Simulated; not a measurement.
# CCl2Li: results and run times by method

CCl2Li has 4 atoms, and is taken here with a charge of +1 and with spin multiplicity 1. A run at the r²SCAN-D4/def2-SVP level (59 basis functions) took 2.6 s, on 1 thread of an Intel Xeon at 2.5 GHz (Skylake/Cascade Lake).

Neighbour distances: Cl–Cl 2.50 Å, C–Cl 1.47 Å, Li–Cl 2.07 Å. Single points, computed with an electronic-structure code. Hardware for each run: 1 thread of an Intel Xeon at 2.5 GHz (Skylake/Cascade Lake).
- r²SCAN-D4 (def2-SVP, 59 functions; no search from other starts): 2.6 s; energy −965.23487 hartree
- HF (STO-3G, 28 functions): 0.29 s; energy −953.48033 hartree

No ratio is drawn from the two times, since the runs differ in settings.

The r²SCAN-D4/def2-SVP run was launched with `dft run input.yaml --threads 1 --pin off --max-ram 2610MiB --events-out events.jsonl --progress --plain --runs-dir runs`.

Times are wall-clock times, each measured once on a shared host, where other jobs can slow it. The times of the program are those of a development build of December 2026. Unless noted, its times include a search for a lower state from other starts. The results hold for the settings shown, and need not be converged.
